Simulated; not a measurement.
What PBE and RPA@PBE cost for C13H30Si13

C13H30Si13 has 56 atoms, and is taken here as neutral and with spin multiplicity 1. A run at the RPA@PBE/def2-SVP level (566 basis functions) needed 12 s, on one NVIDIA H100 GPU and 2 threads of an AMD EPYC 7R13 (Zen 3), building on an earlier run.

Neighbour distances include: Si–Si 2.32 to 2.36 Å, Si–C 1.90 to 1.93 Å, C–C 1.52 to 1.60 Å, Si–H 1.50 to 1.51 Å. Single points, computed with an electronic-structure code. Settings: no search from other starts. Hardware for each run: one NVIDIA H100 GPU and 2 threads of an AMD EPYC 7R13 (Zen 3).

Method     Basis                     Energy (hartree)  Correlation energy (hartree)  HOMO–LUMO gap (eV)  Dipole (D)  Wall time  Notes
LDA        def2-SVP (566 functions)  −4255.78907       –                             3.83                –           6.5 s      density fitting; started from an earlier run
PBE-D4     def2-SVP (566 functions)  −4273.01358       –                             3.88                3.64        7.0 s      density fitting; started from an earlier run; also forces
r²SCAN-D4  def2-SVP (566 functions)  −4274.93687       –                             4.21                –           7.5 s      density fitting; started from an earlier run
HF         6-31G (346 functions)     −4265.09031       –                             10.74               –           7.0 s
B3LYP-D4   6-31G (346 functions)     −4276.75316       –                             5.73                –           7.5 s
PBE0-D4    def2-SVP (566 functions)  −4273.48323       –                             5.52                –           6.5 s      density fitting; started from an earlier run
B2PLYP     def2-SVP (566 functions)  −4273.21110       –                             –                   –           10 s       78 frozen orbitals; density fitting; started from an earlier run
MP2        def2-SVP (566 functions)  −4267.49312       −3.06792                      –                   –           7.0 s      78 frozen orbitals; started from an earlier run
RPA@PBE    def2-SVP (566 functions)  −4269.33877       −5.16291                      –                   –           12 s       78 frozen orbitals; started from an earlier run

No ratio to PBE-D4/def2-SVP is drawn for the higher levels, since the runs differ in settings.

The RPA@PBE/def2-SVP run was launched with:
    dft run in.yaml --threads 2 --pin off --events-out ev --progress --plain --max-ram 32768MiB --backend cuda --devices 0, --max-vram 18GiB

Times are wall-clock times, each measured once on a host shared with other jobs, which makes it rough. Other jobs may have used the GPU too. The program was a development build of December 2026, and later builds may differ in speed. The results hold for the settings shown, and need not be converged.
